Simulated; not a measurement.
# What HF and r²SCAN cost for CH5LiSn

CH5LiSn has 8 atoms, and is taken here as neutral and with spin multiplicity 1. A run at the r²SCAN-D4/def2-SVP level (74 basis functions) took 4.8 s, on 1 thread of an AMD EPYC (Zen 3). Every run below took under ten seconds.

Neighbour distances include: Sn–C 2.25 Å, Li–Sn 2.84 Å, Li–C 2.31 Å, Sn–H 1.83 Å. Single points, computed with an electronic-structure code. Each one ran with 1 thread of an AMD EPYC (Zen 3).

| Method | Basis | Energy (hartree) | Wall time | Notes |
| --- | --- | --- | --- | --- |
| r²SCAN-D4 | def2-SVP (74 functions) | −262.84411 | 4.8 s | no search from other starts; core potential |
| HF | STO-3G (42 functions) | −6010.84686 | 1.5 s |  |

No cost ratio is given, since the runs differ in settings.

The r²SCAN-D4/def2-SVP run was launched with `dft run input.yaml --threads 1 --pin off --max-ram 2610MiB --events-out events.jsonl --progress --plain --runs-dir runs`.

Times are wall-clock times, each measured once on a shared host, where other jobs can slow it. The program was a development build of December 2026, and later builds may differ in speed. Unless noted, its times include a search for a lower state from other starts. The results hold for the settings shown, and need not be converged.
